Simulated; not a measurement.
# The cost of calculations on C2H2SSi

C2H2SSi (SMILES [CH]=C[Si-]=S) has 6 atoms, and is taken here with a charge of −1 and with spin multiplicity 2. A run at the r²SCAN-D4/def2-SVPD level (107 basis functions) took 6.3 s, on 2 threads of an Intel Xeon at 2.5 GHz (Skylake/Cascade Lake). Every run below took under ten seconds.

Neighbour distances: Si–S 2.06 Å, Si–C 1.97 Å, C–C 1.30 Å, C–H 1.09 Å. Single points, computed with an electronic-structure code. Settings: unrestricted. Each one ran with 2 threads of an Intel Xeon at 2.5 GHz (Skylake/Cascade Lake).
- r²SCAN-D4 (def2-SVPD, 107 functions; no search from other starts): 6.3 s; energy −764.70395 hartree
- HF (STO-3G, 30 functions): 3.3 s; energy −754.45016 hartree

No cost ratio is given, since the runs differ in settings. The highest filled level lies above zero in at least one run, where the extra charge is then held only by the finite basis. ⟨S²⟩ of the unrestricted determinant reaches 1.58, against 0.75 for a pure spin state.

The r²SCAN-D4/def2-SVPD run was launched with `dft run input.yaml --threads 2 --pin off --max-ram 4350MiB --events-out events.jsonl --progress --plain --runs-dir runs`.

Times are wall-clock times, each measured once on a host shared with other jobs, which makes it rough. The times of the program are those of a development build of December 2026. Unless noted, its times include a search for a lower state from other starts. The results hold for the settings shown, and need not be converged.
